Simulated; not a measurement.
Timings for NaAl32N32: PBEsol and HSE06

The system is a supercell of composition NaAl32N32 with a charge of +1 per cell. A run at the HSE06 level (65 atoms, 1×1×1 shifted k mesh) took 7.5 s, on one NVIDIA GB200 GPU and 8 threads of an Arm Neoverse V2. Every run below took under ten seconds.

Cell: 65 atoms, edges of 8.755 Å, angles of 90°, 10.33 Å³ per atom. Single point with forces, populations and analysis of states, computed with an electronic-structure code. Settings: plane waves to 420 eV with PAW; a 1×1×1 shifted k mesh; no spin polarisation; symmetry off. HSE06 took 7.5 s on one NVIDIA GB200 GPU and 8 threads of an Arm Neoverse V2. Result: gap 5.42 eV, largest force 0.166 eV/Å.

Starting cell: 65 atoms, edges of 8.755 Å, angles of 90°, 10.33 Å³ per atom. Its atoms' positions may differ from those above. Relaxation of the atoms, computed with an electronic-structure code. Further output: populations. Settings: plane waves to 420 eV with PAW; a 1×1×1 shifted k mesh; no spin polarisation; symmetry off. PBEsol took 3.1 s on one NVIDIA GB200 GPU and 8 threads of an Arm Neoverse V2. Result: gap 4.02 eV.

The HSE06 run was launched with:
    dft run in.yaml --threads 8 --pin off --max-ram 118750MiB --runs-dir r --events-out ev --progress --plain --backend cuda --devices 0, --max-vram 170GiB

Each time is the wall time of a single run on a shared host, where other jobs can slow it. Other jobs may have used the GPU too. The times of the program are those of a development build of December 2026. Gaps lie between the cell's highest filled and lowest empty level on the k mesh. The 1×1×1 mesh is coarse, and a denser one would cost more. Results belong to these settings; their convergence is not shown here.
